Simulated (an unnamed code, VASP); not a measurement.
# What r²SCAN cost for RbLuS2

The system is a periodic cell of composition RbLuS2. A relaxation of the atoms at the r²SCAN level (28 atoms, 2×2×2 shifted k mesh) took 46 s in the unnamed code, on 8 threads of an Intel Xeon 6975P-C (Granite Rapids).

Starting cell: 28 atoms, space group P1, edges of 9.759 Å, angles of 65.2°, 26.14 Å³ per atom. Relaxation of the atoms, computed with the unnamed code. Settings: plane waves to 500 eV with PAW; a 2×2×2 shifted k mesh; no spin polarisation. r²SCAN took 46 s on 8 threads of an Intel Xeon 6975P-C (Granite Rapids). Result: gap 2.94 eV.

Another cell: 28 atoms, space group R-3m, edges of 9.827 Å, angles of 66.2°, 27.17 Å³ per atom. Single point with forces and stress, computed with VASP 6.6.1. Settings: plane waves to 600 eV with PAW (Lu, Rb_sv, S); a 2×2×2 shifted k mesh; no spin polarisation; PBE+U (U = 5 eV on S). Result: gap 2.54 eV, pressure −0.5 GPa, largest force 0.011 eV/Å.

A busy host probably lengthened the run of PBE+U.

The r²SCAN run was launched with `dft run input.yaml --threads 8 --pin off --max-ram 16384MiB --backend cpu --events-out ev --progress --plain --runs-dir out`.

Each time is the wall time of a single run on a shared host, where other jobs can slow it. The unnamed code was a development build of December 2026, and later builds may differ in speed. Gaps are read on the k mesh, which can miss the band edges. The results hold for the settings shown, and need not be converged.
